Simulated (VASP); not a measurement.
# What PBE and r²SCAN cost for TbO2

The system is a crystal of composition TbO2. A run at the r²SCAN level (3 atoms, 7×7×7 k mesh) needed 11 min in VASP, with 1 MPI rank on an Intel Xeon 6975P-C (Granite Rapids).

Cell: 3 atoms, space group Fm-3m, edges of 3.691 Å, angles of 60°, 11.85 Å³ per atom. Single points with bands on a path and populations, run with VASP 6.6.1. Settings: plane waves to 520 eV with PAW (O, Tb); a 7×7×7 k mesh; spin-polarised. Each run used 1 MPI rank on an Intel Xeon 6975P-C (Granite Rapids).

| Method | Gap (eV) | Pressure (GPa) | Net moment (μB) | Wall time |
| --- | --- | --- | --- | --- |
| PBE | 0.32 | 12.8 | 6.99 | 3.2 min |
| PW91 | 0.27 | 13.5 | 6.99 | 4.2 min |
| TPSS | 0.44 | 9.4 | 7.00 | 12 min |
| r²SCAN | 0.76 | 6.4 | 7.00 | 11 min |

No ratio to PBE is drawn for TPSS or r²SCAN, because of possibly different states. A busy host probably lengthened the runs of PBE, PW91 and r²SCAN.

Starting cell: 3 atoms, space group Fm-3m, edges of 3.676 Å, angles of 60°, 11.71 Å³ per atom. Relaxation of cell and atoms, run with VASP 6.6.1. Further output: populations. Settings: plane waves to 800 eV with PAW (O, Tb); a 6×6×6 k mesh; spin-polarised. r²SCAN took 61 min with 1 MPI rank on an Intel Xeon. Result: relaxed volume 12.23 Å³/atom, gap 0.62 eV, net moment 7.00 μB.

The time of r²SCAN includes a first relaxation with PBE, which took 24 min.

The r²SCAN (single point) run was launched with `mpirun -np 1 vasp_std > vasp.out`.

Each time is the wall time of a single run on a shared host, where other jobs can slow it. Gaps are read on the k mesh, which can miss the band edges. Some runs may not have reached the lowest state. Results belong to these settings; their convergence is not shown here.
